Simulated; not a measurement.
# What PBE and CCSD(T) cost for CHOSi

CHOSi has 4 atoms, and is taken here as neutral and with spin multiplicity 2. A run at the CCSD(T)/def2-QZVPP level (214 basis functions) finished in 57 s, on 4 threads of an Arm Neoverse V2. Every run below took under five minutes.

Neighbour distances: C–O 1.13 Å, Si–H 1.53 Å. No bond of normal length joins CO and SiH, which come within 2.50 Å. Single points, run with an electronic-structure code.

| Method | Basis | Energy (hartree) | Correlation energy (hartree) | Dipole (D) | Wall time | Hardware | Notes |
| --- | --- | --- | --- | --- | --- | --- | --- |
| PBE | cc-pVDZ (51 functions) | −403.03116 | – | – | 2.9 s | 1 thread, Arm Neoverse V1 | unrestricted |
| r²SCAN | cc-pVDZ (51 functions) | −403.21691 | – | 0.82 | 8.5 s | 1 thread, Arm Neoverse V1 | unrestricted; also forces |
| HF | cc-pVDZ (51 functions) | −402.17872 | – | – | 1.4 s | 1 thread, Arm Neoverse V1 | unrestricted |
| B3LYP | cc-pVDZ (51 functions) | −403.33195 | – | – | 2.1 s | 1 thread, Arm Neoverse V1 | unrestricted |
| HSE06 | cc-pVDZ (51 functions) | −403.04615 | – | – | 2.6 s | 1 thread, Arm Neoverse V1 | unrestricted |
| r²SCANh | cc-pVDZ (51 functions) | −403.20878 | – | – | 4.8 s | 1 thread, Arm Neoverse V1 | unrestricted |
| B2PLYP | cc-pVDZ (51 functions) | −403.09128 | – | – | 3.0 s | 1 thread, Arm Neoverse V1 | 7 frozen orbitals; unrestricted |
| MP2 | cc-pVDZ (51 functions) | −402.53263 | −0.35391 | – | 1.3 s | 1 thread, Arm Neoverse V1 | 7 frozen orbitals; unrestricted |
| RPA@PBE | cc-pVDZ (51 functions) | −402.74009 | −0.59041 | – | 4.5 s | 1 thread, Arm Neoverse V1 | 7 frozen orbitals; unrestricted |
| MRCISD+Q(9,9) | cc-pVDZ (51 functions) | −402.57630 | – | – | 42 s | 1 thread, Arm Neoverse V1 | frozen core; restricted open-shell |
| CCSD(T) | cc-pVDZ (51 functions) | −402.57661 | −0.39790 | – | 12 s | 1 thread, Arm Neoverse V1 | 7 frozen orbitals; unrestricted; also forces |
| CCSD(T) | def2-TZVPP (118 functions) | −402.70221 | −0.48407 | – | 13 s | 1 × NVIDIA H100 + 2 threads, AMD EPYC 7R13 (Zen 3) | 7 frozen orbitals; unrestricted |
| CCSD(T) | def2-QZVPP (214 functions) | −402.74495 | −0.51353 | – | 57 s | 4 threads, Arm Neoverse V2 | 7 frozen orbitals; unrestricted |
| CCSDT | 6-31G (33 functions) | −402.32441 | −0.26238 | – | 6.5 s | 1 thread, Arm Neoverse V1 | 7 frozen orbitals; restricted open-shell |
| CCSDT(Q) | cc-pVDZ (51 functions) | −402.57874 | −0.40002 | – | 86 s | 1 thread, Arm Neoverse V1 | 7 frozen orbitals; unrestricted |

No ratio to PBE/cc-pVDZ is drawn for the higher levels, because of different hardware or settings or searches for a lower state. CCSDT(Q)/cc-pVDZ lies 2.13 millihartree below CCSD(T)/cc-pVDZ.

The CCSD(T)/def2-QZVPP run was launched with `dft run in.yaml --threads 4 --pin off --events-out ev --progress --plain --max-ram 9574MiB`.

Times are wall-clock times, each measured once on a host shared with other jobs, which makes it rough. Other jobs may have used the GPU too. The times of the program are those of a development build of December 2026. Unless noted, its times include a search for a lower state from other starts. Results belong to these settings; their convergence is not shown here.
